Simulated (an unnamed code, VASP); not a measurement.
# Zn36O35 at 3 levels of theory: results, times and hardware

The system is a supercell of composition Zn36O35 with a charge of +2 per cell. A run at the HSE06 level (71 atoms, 2×2×2 k mesh) finished in 18 min in the unnamed code, on 16 threads of an AMD EPYC (Zen 3).

Starting cell: 71 atoms, edges of 9.706, 9.706 and 10.423 Å, angles of 90°, 90° and 120°, 11.98 Å³ per atom. Relaxation of the atoms, run with the unnamed code. Settings: plane waves to 500 eV with PAW; a 1×1×1 k mesh; no spin polarisation. r²SCAN took 4.0 min on 8 threads of an Intel Xeon Platinum 8259CL (Cascade Lake). Result: gap 0.98 eV.

Another structure of this composition: 71 atoms, edges of 9.748, 9.748 and 10.408 Å, angles of 90°, 90° and 120°, 12.06 Å³ per atom. Single point with forces, run with the unnamed code. Settings: plane waves to 420 eV with PAW; a 2×2×2 k mesh; no spin polarisation. HSE06 took 18 min on 16 threads of an AMD EPYC (Zen 3). Result: gap 2.21 eV, largest force 0.240 eV/Å.

Another structure of this composition: 71 atoms, edges of 9.838, 9.838 and 10.586 Å, angles of 90°, 90° and 120°, 12.50 Å³ per atom. Single point with forces and stress, computed with VASP 6.6.1. Settings: plane waves to 520 eV with PAW (O, Zn); a 1×1×1 k mesh; no spin polarisation; PBE with 1 MPI rank on an Intel Xeon Platinum 8259CL (Cascade Lake). Result: largest force 0.044 eV/Å.

The HSE06 run was launched with `dft run input.yaml --threads 16 --pin off --max-ram 102400MiB --backend cpu --events-out ev --progress --plain --runs-dir out`.

Each time is the wall time of a single run on a shared host, where other jobs can slow it. The unnamed code was a development build of December 2026, and later builds may differ in speed. Gaps lie between the cell's highest filled and lowest empty level on the k mesh. The 1×1×1 mesh is coarse, and a denser one would cost more. The results hold for the settings shown, and need not be converged.
